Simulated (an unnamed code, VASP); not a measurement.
# Timings for Al2BiTe4: PBE and r²SCAN

The system is a crystal of composition Al2BiTe4. A run at the r²SCAN level (7 atoms, 5×5×5 k mesh) needed 9.4 min in VASP, with 1 MPI rank on an Intel Xeon.

Cell: 7 atoms, space group I-4, edges of 6.196, 6.196 and 7.682 Å, angles of 66.2°, 66.2° and 90°, 34.61 Å³ per atom. Single point with forces and stress, computed with VASP 6.6.1. Settings: plane waves to 550 eV with PAW (Al, Bi_d, Te); a 5×5×5 k mesh; no spin polarisation. r²SCAN took 9.4 min with 1 MPI rank on an Intel Xeon. Result: no gap, pressure 6.8 GPa, largest force 3.437 eV/Å.

The forces show that the atoms are well away from equilibrium. The time of r²SCAN includes a first step with PBE, which took 2.8 min.

Another cell: 7 atoms, space group I-4, edges of 6.008, 6.008 and 7.400 Å, angles of 66°, 66° and 90°, 31.24 Å³ per atom. Single point with forces, stress and fields on a grid, computed with the unnamed code. Settings: plane waves to 420 eV with PAW; a 4×4×4 k mesh; no spin polarisation; PBE. Result: no gap, pressure 14.8 GPa, largest force 4.493 eV/Å.

The forces show that the atoms are well away from equilibrium.

Each step of the r²SCAN run was launched with `mpirun -np 1 vasp_std > vasp.out`.

Times are wall-clock times, each measured once on a host shared with other jobs, which makes it rough. Results belong to these settings; their convergence is not shown here.
